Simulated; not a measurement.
# AuCl2: results and run times by method

AuCl2 has 3 atoms, and is taken here as neutral and with spin multiplicity 2. A run at the CCSD(T)/def2-TZVPD level (135 basis functions) needed 28 s, on 4 threads of an Arm Neoverse V1, building on an earlier run. Every run below took under a minute.

Neighbour distances: Au–Cl 2.20 Å. Single points, computed with an electronic-structure code. Settings: unrestricted; core potential; started from an earlier run. Each run used 4 threads of an Arm Neoverse V1.

| Method | Basis | Energy (hartree) | Correlation energy (hartree) | Wall time | Notes |
| --- | --- | --- | --- | --- | --- |
| BLYP-D4 | def2-TZVP (114 functions) | −1056.19132 | – | 5.5 s | no search from other starts |
| revPBE-D4 | def2-TZVP (114 functions) | −1056.12776 | – | 5.5 s | no search from other starts |
| r²SCAN-D4 | def2-TZVP (114 functions) | −1056.20217 | – | 16 s | no search from other starts |
| HF | def2-TZVP (114 functions) | −1053.82973 | – | 2.3 s | no search from other starts |
| PBE0-D4 | def2-TZVP (114 functions) | −1055.88917 | – | 21 s |  |
| ωB97X-V | def2-TZVP (114 functions) | −1056.01049 | – | 31 s | no search from other starts |
| B2PLYP | def2-TZVP (114 functions) | −1055.73428 | – | 7.5 s | 10 frozen orbitals; no search from other starts |
| MP2 | def2-TZVP (114 functions) | −1054.60514 | −0.77541 | 2.5 s | 10 frozen orbitals; no search from other starts |
| CCSD(T) | def2-TZVPD (135 functions) | −1054.64988 | −0.81760 | 28 s | 10 frozen orbitals; no search from other starts |

No ratio to BLYP-D4/def2-TZVP is drawn for the higher levels, because of different settings or a start from an earlier run.

The CCSD(T)/def2-TZVPD run was launched with `dft run in.yaml --threads 4 --pin off --events-out ev --progress --plain --max-ram 3916MiB`.

Times are wall-clock times, each measured once on a host shared with other jobs, which makes it rough. The program was a development build of December 2026, and later builds may differ in speed. Unless noted, its times include a search for a lower state from other starts. The results hold for the settings shown, and need not be converged.
